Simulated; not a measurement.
# Timings for C4H5FN2Si: r²SCAN, CCSD(T) and more

C4H5FN2Si (SMILES Fc1cc([SiH3])ncn1) has 13 atoms, and is taken here as neutral and with spin multiplicity 1. A run at the CCSD(T)/def2-SVP level (141 basis functions) took 31 s, on 2 threads of an Intel Xeon Platinum 8488C (Sapphire Rapids). Every run below took under a minute.

Neighbour distances include: Si–C 1.90 Å, C–F 1.32 Å, C–N 1.31 to 1.35 Å, C–C 1.39 Å. Single points, computed with an electronic-structure code. Hardware for each run: 2 threads of an Intel Xeon Platinum 8488C (Sapphire Rapids).
- MP2 (def2-TZVPP, 329 functions; 12 frozen orbitals): 14 s; energy −653.16916 hartree, correlation energy −1.37204 hartree
- CCSD(T) (def2-SVP, 141 functions; 12 frozen orbitals): 31 s; energy −652.46324 hartree, correlation energy −1.19088 hartree

No cost ratio is given, since the runs differ in settings.

Another geometry was used too. Neighbour distances include: Si–C 1.90 Å, C–F 1.34 Å, C–N 1.31 to 1.34 Å, C–C 1.39 Å. Single point, computed with an electronic-structure code. Settings: def2-SVP (141 functions); no search from other starts. r²SCAN-D4 took 1.9 s on 2 threads of an Intel Xeon Platinum 8488C (Sapphire Rapids). Result: energy −653.67919 hartree, HOMO–LUMO gap 4.00 eV.

The CCSD(T)/def2-SVP run was launched with `dft run input.yaml --threads 2 --pin off --max-ram 5220MiB --events-out events.jsonl --progress --plain --runs-dir runs`.

Each time is the wall time of a single run on a shared host, where other jobs can slow it. The program was a development build of December 2026, and later builds may differ in speed. Unless noted, its times include a search for a lower state from other starts. The results hold for the settings shown, and need not be converged.
